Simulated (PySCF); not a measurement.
# How long does CCSD(T) take for YSiH3OF2?

YSiH3OF2 has 8 atoms, and is taken here as neutral and with spin multiplicity 1. A run at the CCSD(T)/def2-TZVP level (188 basis functions) took 8.8 min in PySCF, on 2 threads of an Intel Xeon 6975P-C (Granite Rapids). Every run below took under ten minutes.

Neighbour distances include: Y–Si 3.67 Å, Y–F 2.00 Å, Y–O 2.05 Å, Si–O 1.63 Å. Single points, run with PySCF 2.14.0. Settings: density fitting; core potential. Hardware for each run: 2 threads of an Intel Xeon 6975P-C (Granite Rapids).

| Method | Basis | Energy (hartree) | Correlation energy (hartree) | HOMO–LUMO gap (eV) | Dipole (D) | Wall time | Notes |
| --- | --- | --- | --- | --- | --- | --- | --- |
| PBE-D4 | def2-TZVPP (233 functions) | −604.53555 | – | 4.05 | 0.36 | 15 s |  |
| SVWN5 | def2-TZVPP (233 functions) | −601.86713 | – | 4.00 | 0.50 | 10 s |  |
| r²SCAN-D4 | def2-TZVPP (233 functions) | −604.82472 | – | 4.90 | 0.36 | 24 s |  |
| B3LYP-D4 | def2-TZVPP (233 functions) | −605.00235 | – | 5.69 | 0.47 | 12 s |  |
| PBE0-D4 | def2-TZVPP (233 functions) | −604.54543 | – | 6.27 | 0.45 | 12 s |  |
| ωB97M-V | def2-TZVPP (233 functions) | −604.78380 | – | 9.87 | 0.39 | 54 s |  |
| B2PLYP | def2-TZVPP (233 functions) | −604.60494 | – | – | – | 11 s | 8 frozen orbitals |
| MP2 | def2-TZVPP (233 functions) | −603.86494 | −1.12272 | – | – | 3.6 s | 8 frozen orbitals |
| CCSD(T) | def2-TZVP (188 functions) | −603.88721 | −1.14910 | – | – | 8.8 min | 8 frozen orbitals |

On like hardware and at like settings, ωB97M-V/def2-TZVPP took about 3.6 times as long as PBE-D4/def2-TZVPP, B2PLYP/def2-TZVPP about 0.72 times and MP2/def2-TZVPP about 0.24 times. A ratio under one can come from fewer iterations or a quieter host. No ratio to PBE-D4/def2-TZVPP is drawn for CCSD(T)/def2-TZVP, since the runs differ in settings.

The CCSD(T)/def2-TZVP run was launched with `python input.py`.

Each time is the wall time of a single run on a host shared with other jobs, which makes it rough. Results belong to these settings; their convergence is not shown here.
